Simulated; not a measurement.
# Ir2O2: results and run times by method

Ir2O2 has 4 atoms, and is taken here as neutral and with spin multiplicity 1. A run at the RPA@HSE06/def2-SVP level (92 basis functions) took 10 s, on 4 threads of an Intel Xeon at 2.5 GHz. Every run below took under a minute.

Neighbour distances: Ir–Ir 2.32 Å, Ir–O 1.66 to 1.99 Å. Single points, run with an electronic-structure code. Settings: def2-TZVP (142 functions); no search from other starts; core potential; started from an earlier run. Each run used 4 threads of an Intel Xeon at 2.5 GHz.

| Method | Energy (hartree) | HOMO–LUMO gap (eV) | Wall time |
| --- | --- | --- | --- |
| PBE-D4 | −359.12413 | – | 5.5 s |
| r²SCAN-D4 | −359.17011 | 0.08 | 6.5 s |
| PBE0-D4 | −358.93628 | 2.08 | 7.0 s |

No ratio to PBE-D4 is drawn for r²SCAN-D4 or PBE0-D4, because of a start from an earlier run.

Another geometry was used too. Neighbour distances: Ir–Ir 2.20 Å, Ir–O 1.77 to 1.85 Å. The geometry need not be a minimum. Single point, run with an electronic-structure code. Settings: def2-SVP (92 functions); no search from other starts; core potential. RPA@HSE06 (2 frozen orbitals) took 10 s on 4 threads of an Intel Xeon at 2.5 GHz. Result: energy −357.71595 hartree, correlation energy −1.57729 hartree.

The RPA@HSE06/def2-SVP run was launched with `dft run in.yaml --threads 4 --pin off --events-out ev --progress --plain --max-ram 3916MiB`.

Times are wall-clock times, each measured once on a shared host, where other jobs can slow it. The program was a development build of December 2026, and later builds may differ in speed. Results belong to these settings; their convergence is not shown here.
